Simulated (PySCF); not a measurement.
CH9NSi3: results and run times by method

CH9NSi3 (SMILES [H]N=C[SiH2][SiH2][SiH3]) has 14 atoms, and is taken here as neutral and with spin multiplicity 1. An NMR calculation at the PBE0/pcSseg-1 level (151 basis functions) finished in 24 s in PySCF, on 1 thread of an Arm Neoverse N1. Every run below took under five minutes.

Neighbour distances include: Si–Si 2.35 Å, Si–C 1.91 Å, C–N 1.27 Å, Si–H 1.49 to 1.50 Å. NMR calculations, run with PySCF 2.14.0 (with in-house routines). Settings: density fitting. Hardware for each run: 1 thread of an Arm Neoverse N1.

Method     Basis                     Mean C shielding (ppm)  Mean H shielding (ppm)  HOMO–LUMO gap (eV)  Wall time  Notes
CAM-B3LYP  pcSseg-2 (327 functions)  −20.6                   26.12                   8.54                2.0 min
PBE0       pcSseg-1 (151 functions)  −6.9                    25.97                   6.10                24 s       also field gradients

No ratio is drawn from the two times, since the runs differ in settings.

Times are wall-clock times, each measured once on a host shared with other jobs, which makes it rough. Results belong to these settings; their convergence is not shown here.
